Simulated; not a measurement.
# Timings for Cs2I2: PBE, PBE0 and more

Cs2I2 has 4 atoms, and is taken here as neutral and with spin multiplicity 1. A run at the PBE0-D4/def2-TZVP level (158 basis functions) took 3.8 s, on 4 threads of an Arm Neoverse V1, building on an earlier run. Every run below took under ten seconds.

Neighbour distances: Cs–I 3.81 Å, I–I 3.35 Å. Single points, run with an electronic-structure code. Settings: def2-TZVP (158 functions); no search from other starts; core potential; started from an earlier run. Each run used 4 threads of an Arm Neoverse V1.
- PBE-D4: 3.0 s; energy −635.88902 hartree, HOMO–LUMO gap 1.06 eV
- r²SCAN-D4: 4.8 s; energy −636.15922 hartree, HOMO–LUMO gap 1.85 eV
- PBE0-D4: 3.8 s; energy −635.93262 hartree, HOMO–LUMO gap 2.42 eV

No ratio to PBE-D4 is drawn for r²SCAN-D4 or PBE0-D4, because of a start from an earlier run.

The PBE0-D4 run was launched with `dft run in.yaml --threads 4 --pin off --events-out ev --progress --plain --max-ram 3916MiB`.

Times are wall-clock times, each measured once on a host shared with other jobs, which makes it rough. The program was a development build of December 2026, and later builds may differ in speed. The results hold for the settings shown, and need not be converged.
